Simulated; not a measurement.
# The cost of calculations on CH2AlBCuI

CH2AlBCuI has 7 atoms, and is taken here as neutral and with spin multiplicity 1. A run at the r²SCAN-D4/def2-SVP level (113 basis functions) finished in 3.6 s, on 2 threads of an Arm Neoverse V1. Every run below took under a minute.

Neighbour distances include: Al–I 2.54 Å, Cu–Al 2.69 Å, Cu–B 1.91 Å, Al–C 2.04 Å. Single points, computed with an electronic-structure code. Each one ran with 2 threads of an Arm Neoverse V1.

| Method | Basis | Energy (hartree) | Wall time | Notes |
| --- | --- | --- | --- | --- |
| r²SCAN-D4 | def2-SVP (113 functions) | −2244.48947 | 3.6 s | no search from other starts; core potential |
| HF | STO-3G (66 functions) | −8772.91004 | 11 s |  |

No ratio is drawn from the two times, since the runs differ in settings.

The r²SCAN-D4/def2-SVP run was launched with `dft run input.yaml --threads 2 --pin off --max-ram 4350MiB --events-out events.jsonl --progress --plain --runs-dir runs`.

Times are wall-clock times, each measured once on a shared host, where other jobs can slow it. The program was a development build of December 2026, and later builds may differ in speed. Unless noted, its times include a search for a lower state from other starts. The results hold for the settings shown, and need not be converged.
